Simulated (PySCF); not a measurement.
P4S2O: results and run times by method

P4S2O has 7 atoms, and is taken here as neutral and with spin multiplicity 1. An NMR calculation at the PBE0/pcSseg-1 level (161 basis functions) finished in 63 s in PySCF, on 1 thread of an Intel Xeon at 2.5 GHz. Every run below took under five minutes.

Neighbour distances: P–S 2.11 to 2.14 Å, P–P 2.25 to 2.27 Å, P–O 1.66 to 1.68 Å. NMR calculations, run with PySCF 2.14.0 (with in-house routines). Settings: pcSseg-1 (161 functions); density fitting. Hardware for each run: 1 thread of an Intel Xeon at 2.5 GHz.

Method   HOMO–LUMO gap (eV)  Wall time  Notes
PBE0     5.25                63 s       also field gradients and fields on a grid
ωB97X-D  8.66                61 s

No cost ratio is given, since the runs differ in settings.

Times are wall-clock times, each measured once on a host shared with other jobs, which makes it rough. Results belong to these settings; their convergence is not shown here.
